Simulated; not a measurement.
# The cost of calculations on CH6AlClOSi

CH6AlClOSi (SMILES [OH][Al]([Cl])[CH2][SiH3]) has 11 atoms, and is taken here as neutral and with spin multiplicity 1. A run at the CCSD(T)/def2-TZVPP level (272 basis functions) finished in 2.4 min, on 4 threads of an Arm Neoverse V2. Every run below took under five minutes.

Neighbour distances include: Al–Cl 2.10 Å, Al–O 1.69 Å, Si–C 1.87 Å, Al–C 1.93 Å. Single points, computed with an electronic-structure code. Hardware for each run: 4 threads of an Arm Neoverse V2.

| Method | Basis | Energy (hartree) | Correlation energy (hartree) | HOMO–LUMO gap (eV) | Dipole (D) | Wall time | Notes |
| --- | --- | --- | --- | --- | --- | --- | --- |
| LDA | def2-TZVPP (272 functions) | −1104.64560 | – | 5.86 | – | 1.3 s |  |
| BLYP-D4 | def2-TZVPP (272 functions) | −1109.26340 | – | 5.92 | – | 2.0 s |  |
| B97M-V | def2-TZVPP (272 functions) | −1109.01804 | – | 6.53 | – | 8.5 s |  |
| r²SCAN-D4 | def2-TZVPP (272 functions) | −1109.14815 | – | 6.69 | 1.09 | 4.7 s | also forces |
| CAM-B3LYP-D4 | def2-TZVPP (272 functions) | −1109.27720 | – | 10.31 | – | 3.7 s |  |
| HSE06-D4 | def2-TZVPP (272 functions) | −1108.74918 | – | 7.33 | – | 3.8 s |  |
| PBE0-D4 | def2-TZVPP (272 functions) | −1108.77616 | – | 8.09 | – | 3.2 s |  |
| B2PLYP | def2-TZVPP (272 functions) | −1108.83721 | – | – | – | 5.5 s | 17 frozen orbitals |
| MP2 | def2-QZVPP (504 functions) | −1107.71911 | −0.87345 | – | – | 19 s | 17 frozen orbitals |
| RPA@PBE | def2-TZVPP (272 functions) | −1108.10828 | −1.35878 | – | – | 4.6 s | 17 frozen orbitals |
| CCSD(T) | def2-TZVPP (272 functions) | −1107.70416 | −0.89306 | – | – | 2.4 min | 17 frozen orbitals |

With matching settings and hardware, B2PLYP/def2-TZVPP took about 4.2 times as long as LDA/def2-TZVPP, RPA@PBE/def2-TZVPP about 3.5 times and CCSD(T)/def2-TZVPP about 110 times. No ratio to LDA/def2-TZVPP is drawn for r²SCAN-D4/def2-TZVPP or MP2/def2-QZVPP, since the runs differ in settings.

The CCSD(T)/def2-TZVPP run was launched with `dft run in.yaml --threads 4 --pin off --events-out ev --progress --plain --max-ram 10444MiB`.

Each time is the wall time of a single run on a shared host, where other jobs can slow it. The times of the program are those of a development build of December 2026. Unless noted, its times include a search for a lower state from other starts. Results belong to these settings; their convergence is not shown here.
